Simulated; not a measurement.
# Ga2PF3: results and run times by method

Ga2PF3 has 6 atoms, and is taken here as neutral and with spin multiplicity 3, which need not be its ground state. A run at the PBE0-D4/def2-TZVP level (226 basis functions) needed 11 s, on 4 threads of an Arm Neoverse V1.

Neighbour distances: Ga–Ga 2.73 Å, Ga–P 2.23 Å, Ga–F 1.75 to 1.99 Å. Single points, computed with an electronic-structure code. Settings: def2-TZVP (226 functions); unrestricted; no search from other starts. Hardware for each run: 4 threads of an Arm Neoverse V1.

| Method | Energy (hartree) | Wall time | Notes |
| --- | --- | --- | --- |
| PBE-D4 | −4489.80109 | 5.5 s | started from an earlier run |
| r²SCAN-D4 | −4490.64162 | 15 s | started from an earlier run |
| PBE0-D4 | −4489.88713 | 11 s |  |

No ratio to PBE-D4 is drawn for r²SCAN-D4 or PBE0-D4, because of different settings or a start from an earlier run.

The PBE0-D4 run was launched with `dft run in.yaml --threads 4 --pin off --events-out ev --progress --plain --max-ram 4787MiB`.

Each time is the wall time of a single run on a host shared with other jobs, which makes it rough. The times of the program are those of a development build of December 2026. Results belong to these settings; their convergence is not shown here.
